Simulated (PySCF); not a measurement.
# What BLYP and PBE0 cost for C8H8Si

C8H8Si (SMILES C#C[SiH2]c1ccccc1) has 17 atoms, and is taken here as neutral and with spin multiplicity 1. An NMR calculation at the PBE0/pcSseg-1 level (200 basis functions) took 2.0 min in PySCF, on 1 thread of an Intel Xeon at 2.5 GHz.

Neighbour distances: Si–C 1.85 to 1.89 Å, C–C 1.20 to 1.39 Å, Si–H 1.47 Å, C–H 1.05 to 1.08 Å. NMR calculations with fields on a grid, run with PySCF 2.14.0 (with in-house routines). Settings: density fitting.

| Method | Basis | Mean C shielding (ppm) | Mean H shielding (ppm) | HOMO–LUMO gap (eV) | Wall time | Hardware | Notes |
| --- | --- | --- | --- | --- | --- | --- | --- |
| BLYP | MINI (57 functions) | 119.6 | 24.38 | 5.13 | 22 s | 1 thread, Arm Neoverse N1 |  |
| PBE0 | pcSseg-1 (200 functions) | 60.6 | 25.31 | 6.77 | 2.0 min | 1 thread, Intel Xeon at 2.5 GHz | also field gradients |

No ratio is drawn from the two times, since the runs differ in hardware and settings.

Times are wall-clock times, each measured once on a shared host, where other jobs can slow it. Results belong to these settings; their convergence is not shown here.
